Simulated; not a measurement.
# What PBE and CCSD(T) cost for BGeSiNH8

BGeSiNH8 (SMILES N[B]([SiH3])[GeH3]) has 12 atoms, and is taken here as neutral and with spin multiplicity 1. A run at the CCSD(T)/def2-TZVPP level (264 basis functions) finished in 3.7 min, on 4 threads of an Arm Neoverse V1. Every run below took under five minutes.

Neighbour distances include: B–Ge 2.07 Å, B–Si 2.02 Å, B–N 1.39 Å, Ge–H 1.54 to 1.55 Å. Single points, computed with an electronic-structure code. Each run used 4 threads of an Arm Neoverse V1.

| Method | Basis | Energy (hartree) | Correlation energy (hartree) | HOMO–LUMO gap (eV) | Dipole (D) | Wall time | Notes |
| --- | --- | --- | --- | --- | --- | --- | --- |
| PBE-D4 | def2-TZVPP (264 functions) | −2450.38965 | – | 4.33 | 2.70 | 3.0 s | also forces |
| r²SCAN-D4 | def2-TZVPP (264 functions) | −2450.88529 | – | 4.75 | 2.69 | 6.0 s | also forces |
| B3LYP-D4 | def2-TZVPP (264 functions) | −2451.06800 | – | 5.99 | 2.67 | 6.0 s | also forces |
| PBE0-D4 | def2-TZVPP (264 functions) | −2450.48866 | – | 6.34 | – | 3.9 s |  |
| ωB97X-V | def2-TZVPP (264 functions) | −2450.71324 | – | 10.76 | – | 10 s |  |
| B2PLYP | def2-TZVPP (264 functions) | −2450.40231 | – | – | – | 6.5 s | 16 frozen orbitals |
| MP2 | def2-QZVPP (513 functions) | −2449.21517 | −1.00605 | – | – | 33 s | 16 frozen orbitals |
| CCSD(T) | def2-TZVPP (264 functions) | −2448.94595 | −0.79163 | – | – | 3.7 min | 16 frozen orbitals |

At the same numerical settings on the same kind of machine, r²SCAN-D4/def2-TZVPP took about 2.0 times as long as PBE-D4/def2-TZVPP, and B3LYP-D4/def2-TZVPP about 2.0 times. No ratio to PBE-D4/def2-TZVPP is drawn for the other higher levels, since the runs differ in settings.

Neighbour distances at the start include: B–Ge 2.08 Å, B–Si 2.03 Å, B–N 1.40 Å, Ge–H 1.56 Å. Geometry optimisations, run with an electronic-structure code.

| Method | Basis | Energy (hartree) | Dipole (D) | Wall time | Hardware |
| --- | --- | --- | --- | --- | --- |
| PBE-D4 | def2-SVP (118 functions) | −2449.93117 | 2.99 | 55 s | 1 thread, Arm Neoverse V1 |
| r²SCAN-D4 | def2-SVP (118 functions) | −2450.43263 | 2.93 | 2.1 min | 1 thread, Arm Neoverse V1 |
| PBE0-D4 | def2-TZVP (195 functions) | −2450.48591 | 2.68 | 44 s | 4 threads, Arm Neoverse V1 |

No ratio to PBE-D4/def2-SVP is drawn for r²SCAN-D4/def2-SVP or PBE0-D4/def2-TZVP, because of different hardware or settings or possibly different numbers of steps.

The CCSD(T)/def2-TZVPP run was launched with `dft run in.yaml --threads 4 --pin off --events-out ev --progress --plain --max-ram 10444MiB`.

Times are wall-clock times, each measured once on a host shared with other jobs, which makes it rough. The program was a development build of December 2026, and later builds may differ in speed. Unless noted, its times include a search for a lower state from other starts. Results belong to these settings; their convergence is not shown here.
